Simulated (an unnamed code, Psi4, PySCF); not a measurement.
# The cost of calculations on P2

P2 has 2 atoms, and is taken here as neutral and with spin multiplicity 1. A run at the CCSD(T)/def2-QZVPP level (140 basis functions) took 3.7 s in the unnamed code, on one NVIDIA H100 GPU and 2 threads of an AMD EPYC 7R13 (Zen 3).

Neighbour distances: P–P 2.06 Å. Single points, run with the unnamed code.

| Method | Basis | Energy (hartree) | Correlation energy (hartree) | Wall time | Hardware | Notes |
| --- | --- | --- | --- | --- | --- | --- |
| PBE | cc-pVDZ (36 functions) | −682.37372 | – | 3.2 s | 1 thread, Intel Xeon at 2.5 GHz | unrestricted |
| r²SCAN | cc-pVDZ (36 functions) | −682.62823 | – | 5.5 s | 1 thread, Intel Xeon at 2.5 GHz | unrestricted |
| HF | cc-pVDZ (36 functions) | −681.47426 | – | 2.8 s | 1 thread, Intel Xeon at 2.5 GHz | unrestricted |
| B3LYP | cc-pVDZ (36 functions) | −682.71597 | – | 4.4 s | 1 thread, Intel Xeon at 2.5 GHz | unrestricted |
| PBE0 | cc-pVDZ (36 functions) | −682.41867 | – | 5.0 s | 1 thread, Intel Xeon at 2.5 GHz | unrestricted |
| ωB97M-V | cc-pVDZ (36 functions) | −682.64125 | – | 11 s | 1 thread, Intel Xeon at 2.5 GHz | unrestricted |
| B2PLYP | cc-pVDZ (36 functions) | −682.41779 | – | 12 s | 1 thread, Intel Xeon at 2.5 GHz | 10 frozen orbitals; unrestricted |
| MP2 | def2-SVPD (48 functions) | −681.49942 | −0.27428 | 0.91 s | 1 thread, Intel Xeon at 2.5 GHz | no frozen orbitals; unrestricted; no search from other starts |
| RPA@PBE | cc-pVDZ (36 functions) | −681.81340 | −0.38805 | 3.1 s | 1 thread, Intel Xeon at 2.5 GHz | 10 frozen orbitals; unrestricted |
| SC-NEVPT2(4,4) | STO-3G (18 functions) | −673.87723 | – | 0.15 s | 1 thread, Arm Neoverse V2 | frozen core |
| CCSD(T) | 6-31G (26 functions) | −681.51630 | −0.16077 | 2.8 s | 1 thread, Arm Neoverse V2 | no frozen orbitals; unrestricted |
| CCSD(T) | def2-QZVPP (140 functions) | −681.82390 | −0.35089 | 3.7 s | 1 × NVIDIA H100 + 2 threads, AMD EPYC 7R13 (Zen 3) | 10 frozen orbitals |
| CCSDT(Q) | 6-31G (26 functions) | −681.51106 | −0.16335 | 0.66 s | 1 thread, Arm Neoverse V2 | 10 frozen orbitals |
| CCSDTQ | cc-pVDZ (36 functions) | −681.72109 | −0.27855 | 2.3 min | 1 thread, Intel Xeon at 2.5 GHz | 10 frozen orbitals |
| full CI | 6-31G (26 functions) | −681.51087 | – | 17 s | 1 thread, Arm Neoverse V2 | 10 frozen orbitals |

No ratio to PBE/cc-pVDZ is drawn for the higher levels, because of different hardware or settings or searches for a lower state. Some correlated runs don't start from the lowest Hartree–Fock determinant. ⟨S²⟩ of the unrestricted determinant reaches 1.23, against 0.00 for a pure spin state. The T1 diagnostic reaches 0.080, so coupled cluster is less dependable here than usual. A busy host probably lengthened several of these runs.

Neighbour distances at the start: P–P 1.88 Å. Geometry optimisations, computed with the unnamed code.

| Method | Basis | Energy (hartree) | Correlation energy (hartree) | Wall time | Hardware | Notes |
| --- | --- | --- | --- | --- | --- | --- |
| PBE-D4 | def2-TZVPP (84 functions) | −682.40160 | – | 2.5 s | 2 threads, Intel Xeon Platinum 8259CL (Cascade Lake) |  |
| r²SCAN-D4 | def2-TZVPP (84 functions) | −682.65567 | – | 6.3 s | 2 threads, Intel Xeon Platinum 8259CL (Cascade Lake) |  |
| B3LYP-D4 | def2-TZVPP (84 functions) | −682.74855 | – | 4.0 s | 2 threads, Intel Xeon Platinum 8259CL (Cascade Lake) |  |
| B2PLYP | def2-TZVPP (84 functions) | −682.47030 | – | 10 s | 2 threads, Intel Xeon Platinum 8259CL (Cascade Lake) | 10 frozen orbitals |
| MP2 | def2-TZVPP (84 functions) | −681.75916 | −0.28121 | 15 s | 1 thread, Intel Xeon at 2.5 GHz (Skylake/Cascade Lake) | 10 frozen orbitals |
| CCSD(T) | cc-pV(T+d)Z | −681.81091 | −0.31930 | 16 s | 2 threads, Arm Neoverse N1 | 10 frozen orbitals |

No ratio to PBE-D4/def2-TZVPP is drawn for the higher levels, because of different hardware or settings or possibly different numbers of steps.

Another geometry was used too. Neighbour distances: P–P 1.89 Å. Single points, run with Psi4 1.11. Settings: def2-TZVPPD (96 functions).

| Method | Energy (hartree) | Correlation energy (hartree) | HOMO–LUMO gap (eV) | Hardware | Notes |
| --- | --- | --- | --- | --- | --- |
| PBE | −682.40089 | – | 3.71 | 1 thread, Intel Xeon Platinum 8259CL (Cascade Lake) | also forces |
| r²SCAN | −682.65624 | – | 4.05 | 1 thread, AMD EPYC 7R43 (Zen 3) | also forces |
| HF | −681.48112 | – | 10.62 | 1 thread, AMD EPYC 9R45 (Zen 5) |  |
| B3LYP | −682.74682 | – | 5.06 | 1 thread, AMD EPYC 7R43 (Zen 3) | also forces |
| B2PLYP | −682.47194 | – | – | 1 thread, AMD EPYC 7R43 (Zen 3) | 10 frozen orbitals; density fitting for correlation |
| MP2 | −681.76131 | −0.28019 | – | 1 thread, AMD EPYC 9R45 (Zen 5) | 10 frozen orbitals |
| MP3 | −681.77843 | −0.29731 | – | 1 thread, Intel Xeon at 2.8 GHz (Skylake/Cascade Lake) | 10 frozen orbitals |
| CCSD | −681.77803 | −0.29691 | – | 1 thread, AMD EPYC 9R45 (Zen 5) | 10 frozen orbitals |

MP2 gives 94 % of the correlation energy of CCSD.

The geometry is the same as just above. Single points, run with PySCF 2.14.0. Settings: STO-6G (18 functions). Each one ran with 1 thread of an Arm Neoverse V1.

| Method | Energy (hartree) | Correlation energy (hartree) | HOMO–LUMO gap (eV) | Notes |
| --- | --- | --- | --- | --- |
| PBE | −679.88338 | – | 4.43 |  |
| r²SCAN | −680.18631 | – | 4.75 |  |
| B3LYP | −680.21058 | – | 6.03 |  |
| B2PLYP | −679.92196 | – | – | 10 frozen orbitals |
| MP2 | −679.15409 | −0.15651 | – | 10 frozen orbitals |
| CISD | −679.12839 | −0.13081 | – | 10 frozen orbitals |
| CCSD(T) | −679.14303 | −0.14545 | – | 10 frozen orbitals |
| CCSDT | −679.14295 | −0.14538 | – | 10 frozen orbitals |

No ratio to PBE is drawn for the higher levels, because of a very short run.

The CCSD(T)/def2-QZVPP run was launched with `dft run in.yaml --threads 2 --pin off --events-out ev --progress --plain --max-ram 23808MiB --backend cuda --devices 0, --max-vram 18GiB`.

Times are wall-clock times, each measured once on a shared host, where other jobs can slow it. Other jobs may have used the GPU too. The unnamed code was a development build of December 2026, and later builds may differ in speed. Unless noted, its times include a search for a lower state from other starts. Results belong to these settings; their convergence is not shown here.
